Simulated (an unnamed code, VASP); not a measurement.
# The cost of calculations on SrBr2

The system is a crystal of composition SrBr2. A run at the HSE06 level (6 atoms, 6×6×2 k mesh) took 62 s in the unnamed code, on 4 threads of an Arm Neoverse V1.

Cell: 6 atoms, space group P6_3/mmc, edges of 4.319, 4.319 and 13.299 Å, angles of 90°, 90° and 120°, 35.81 Å³ per atom. Single points with forces and stress, computed with the unnamed code. Settings: no spin polarisation.

| Method | Basis | k mesh | Gap (eV) | Pressure (GPa) | Largest force (eV/Å) | Wall time | Hardware | Notes |
| --- | --- | --- | --- | --- | --- | --- | --- | --- |
| PBE | PAW, 420 eV | 12×12×2 | 3.69 | 1.1 | 0.007 | 7.1 s | 2 threads, Arm Neoverse V2 | also bands on a path |
| r²SCAN | PAW, 500 eV | 6×6×2 | 4.21 | 0.6 | 0.009 | 5.6 s | 4 threads, Arm Neoverse V1 | also fields on a grid |
| HSE06 | PAW, 420 eV | 6×6×2 | 4.78 | 0.8 | 0.089 | 62 s | 4 threads, Arm Neoverse V1 |  |

No ratio to PBE is drawn for r²SCAN or HSE06, since the runs differ in hardware and settings.

Starting cell: 6 atoms, space group P6_3/mmc, edges of 4.298, 4.298 and 13.725 Å, angles of 90°, 90° and 120°, 36.59 Å³ per atom. Relaxation of cell and atoms, run with VASP 6.6.1. Settings: plane waves to 550 eV with PAW (Br, Sr_sv); a 6×6×2 k mesh; no spin polarisation; r²SCAN+rVV10. Result: relaxed volume 35.99 Å³/atom, gap 4.12 eV.

r²SCAN+rVV10 includes a first relaxation with PBE.

The HSE06 run was launched with `dft run input.yaml --threads 4 --pin off --max-ram 4608MiB --backend cpu --events-out ev --progress --plain --runs-dir out`.

Times are wall-clock times, each measured once on a shared host, where other jobs can slow it. The times of the unnamed code are those of a development build of December 2026. Gaps are read on the k mesh, which can miss the band edges. The results hold for the settings shown, and need not be converged.
